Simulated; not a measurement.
How long does HSE06 take for Si30P2?

The system is a supercell of composition Si30P2 with a charge of +2 per cell. A run at the HSE06 level (32 atoms, 1×1×1 shifted k mesh) took 24 s, on 8 threads of an Arm Neoverse V1, building on an earlier run. Every run below took under a minute.

Cell: 32 atoms, edges of 9.474 Å, angles of 109.5°, 20.46 Å³ per atom. Single points with forces, computed with an electronic-structure code. Settings: a 1×1×1 shifted k mesh; no spin polarisation. Hardware for each run: 8 threads of an Arm Neoverse V1.

Method  Basis                         Gap (eV)  Largest force (eV/Å)  Wall time  Notes
PBE     PAW (an earlier set), 550 eV  1.24      0.022                 4.2 s
r²SCAN  PAW (an earlier set), 500 eV  1.48      0.050                 6.1 s
HSE06   PAW (an earlier set), 420 eV  –         0.151                 24 s       started from an earlier run; also populations and analysis of states

No ratio to PBE is drawn for r²SCAN or HSE06, since the runs differ in settings. At one k point in this cell, the results of HSE06 may be off.

The HSE06 run was launched with:
    dft run input.yaml --threads 8 --pin off --max-ram 19783MiB --backend cpu --events-out ev --progress --plain --runs-dir out

Times are wall-clock times, each measured once on a shared host, where other jobs can slow it. The program was a development build of December 2026, and later builds may differ in speed. Gaps lie between the cell's highest filled and lowest empty level on the k mesh. The 1×1×1 mesh is coarse, and a denser one would cost more. The results hold for the settings shown, and need not be converged.
